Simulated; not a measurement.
# What HF and r²SCAN cost for AlSnNH4

AlSnNH4 (SMILES [NH2][Al+][SnH2-]) has 7 atoms, and is taken here as neutral and with spin multiplicity 1. A run at the r²SCAN-D4/def2-SVP level (78 basis functions) took 3.9 s, on 1 thread of an Intel Xeon at 2.5 GHz (Skylake/Cascade Lake). Every run below took under ten seconds.

Neighbour distances: Al–Sn 2.54 Å, Al–N 1.78 Å, Sn–H 1.82 Å, N–H 1.02 Å. Single points, computed with an electronic-structure code. Hardware for each run: 1 thread of an Intel Xeon at 2.5 GHz (Skylake/Cascade Lake).
- r²SCAN-D4 (def2-SVP, 78 functions; no search from other starts; core potential): 3.9 s; energy −513.78035 hartree
- HF (STO-3G, 45 functions): 1.6 s; energy −6258.31788 hartree

No ratio is drawn from the two times, since the runs differ in settings.

The r²SCAN-D4/def2-SVP run was launched with `dft run input.yaml --threads 1 --pin off --max-ram 2610MiB --events-out events.jsonl --progress --plain --runs-dir runs`.

Each time is the wall time of a single run on a host shared with other jobs, which makes it rough. The times of the program are those of a development build of December 2026. Unless noted, its times include a search for a lower state from other starts. Results belong to these settings; their convergence is not shown here.
